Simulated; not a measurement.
# C8H12Nb at 3 levels of theory: results, times and hardware

C8H12Nb has 21 atoms, and is taken here with a charge of −1 and with spin multiplicity 1. A run at the PBE0-D4/def2-TZVP level (360 basis functions) finished in 12 s, on 4 threads of an Arm Neoverse V2. Every run below took under a minute.

Neighbour distances: Nb–C 2.10 Å, C–C 1.35 Å, C–H 1.10 Å. Single points, computed with an electronic-structure code. Settings: def2-TZVP (360 functions); no search from other starts; core potential. Hardware for each run: 4 threads of an Arm Neoverse V2.
- PBE-D4 (started from an earlier run): 6.0 s; energy −368.67287 hartree, HOMO–LUMO gap 0.35 eV
- r²SCAN-D4 (started from an earlier run): 12 s; energy −368.89497 hartree, HOMO–LUMO gap 0.58 eV
- PBE0-D4: 12 s; energy −368.65366 hartree, HOMO–LUMO gap 2.09 eV

No ratio to PBE-D4 is drawn for r²SCAN-D4 or PBE0-D4, because of different settings or a start from an earlier run. The highest filled level lies above zero in at least one run, where the extra charge is then held only by the finite basis.

The PBE0-D4 run was launched with `dft run in.yaml --threads 4 --pin off --events-out ev --progress --plain --max-ram 6963MiB`.

Times are wall-clock times, each measured once on a shared host, where other jobs can slow it. The program was a development build of December 2026, and later builds may differ in speed. The results hold for the settings shown, and need not be converged.
